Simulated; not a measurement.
How long does CCSD(T) take for C2H2P2?

C2H2P2 (SMILES C=PC#P) has 6 atoms, and is taken here as neutral and with spin multiplicity 1. A run at the CCSD(T)/def2-TZVP level (148 basis functions) finished in 24 s, on 1 thread of an Arm Neoverse V2. Every run below took under a minute.

Neighbour distances: C–P 1.58 to 1.77 Å, C–H 1.10 Å. Single points, computed with an electronic-structure code. Hardware for each run: 1 thread of an Arm Neoverse V2.

Method   Basis                       Energy (hartree)  Correlation energy (hartree)  HOMO–LUMO gap (eV)  Dipole (D)  Wall time  Notes
PBE0     def2-TZVPD (178 functions)  −759.72918        –                             4.43                0.95        6.0 s      also forces
CCSD(T)  def2-TZVP (148 functions)   −758.99618        −0.66141                      –                   –           24 s       12 frozen orbitals

No cost ratio is given, since the runs differ in settings.

Another geometry was used too. Neighbour distances: C–P 1.57 to 1.74 Å, C–H 1.08 Å. Single point, run with an electronic-structure code. Settings: def2-SVP (74 functions); no search from other starts. r²SCAN-D4 took 1.7 s on 1 thread of an Arm Neoverse V2. Result: energy −759.66950 hartree.

The CCSD(T)/def2-TZVP run was launched with:
    dft run input.yaml --threads 1 --pin off --max-ram 2610MiB --events-out events.jsonl --progress --plain --runs-dir runs

Each time is the wall time of a single run on a host shared with other jobs, which makes it rough. The times of the program are those of a development build of December 2026. Unless noted, its times include a search for a lower state from other starts. Results belong to these settings; their convergence is not shown here.
